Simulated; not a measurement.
# The cost of calculations on CH2AlInO

CH2AlInO has 6 atoms, and is taken here with a charge of +1 and with spin multiplicity 2. A run at the CCSD(T)/def2-SVP level (82 basis functions) took 23 s, on 1 thread of an Arm Neoverse V1.

Neighbour distances: In–O 2.22 Å, Al–O 1.65 Å, Al–C 1.90 Å, C–H 1.10 Å. Single points, computed with an electronic-structure code. Settings: unrestricted; core potential. Hardware for each run: 1 thread of an Arm Neoverse V1.
- PBE0 (def2-TZVPD, 194 functions; also forces): 18 s; energy −546.70009 hartree
- MP2 (def2-TZVPP, 182 functions; 11 frozen orbitals): 21 s; energy −545.61334 hartree, correlation energy −0.69628 hartree
- CCSD(T) (def2-SVP, 82 functions; 11 frozen orbitals): 23 s; energy −545.13891 hartree, correlation energy −0.44988 hartree

No ratio to PBE0/def2-TZVPD is drawn for MP2/def2-TZVPP or CCSD(T)/def2-SVP, since the runs differ in settings.

Another geometry was used too. Neighbour distances: In–O 2.30 Å, Al–O 1.61 Å, Al–C 1.92 Å, C–H 1.09 Å. Single point, run with an electronic-structure code. Settings: def2-SVP (82 functions); unrestricted; no search from other starts; core potential. r²SCAN-D4 took 4.5 s on 1 thread of an Arm Neoverse V1. Result: energy −546.69994 hartree.

The CCSD(T)/def2-SVP run was launched with `dft run input.yaml --threads 1 --pin off --max-ram 2610MiB --events-out events.jsonl --progress --plain --runs-dir runs`.

Times are wall-clock times, each measured once on a host shared with other jobs, which makes it rough. The program was a development build of December 2026, and later builds may differ in speed. Unless noted, its times include a search for a lower state from other starts. Results belong to these settings; their convergence is not shown here.
